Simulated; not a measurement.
# Timings for Cd3Se2: PBE and r²SCAN

The system is a crystal of composition Cd3Se2. A run at the r²SCAN level (10 atoms, 8×8×2 k mesh) took 95 s, on 1 thread of an Arm Neoverse V1. Every run below took under five minutes.

Cell: 10 atoms, space group P4/nmm, edges of 4.007, 4.007 and 15.598 Å, angles of 90°, 25.04 Å³ per atom. Single points with forces and stress, computed with an electronic-structure code. Settings: no spin polarisation. Hardware for each run: 1 thread of an Arm Neoverse V1.
- PBE (plane waves to 420 eV with PAW; 6×6×2 mesh): 27 s; no gap, pressure 0.0 GPa, largest force 0.130 eV/Å
- r²SCAN (plane waves to 500 eV with PAW; 8×8×2 mesh): 95 s; no gap, pressure −1.8 GPa, largest force 0.091 eV/Å

No ratio is drawn from the two times, since the runs differ in settings.

The r²SCAN run was launched with `dft run input.yaml --threads 1 --pin off --max-ram 2560MiB --backend cpu --events-out ev --progress --plain --runs-dir out`.

Each time is the wall time of a single run on a shared host, where other jobs can slow it. The program was a development build of December 2026, and later builds may differ in speed. The results hold for the settings shown, and need not be converged.
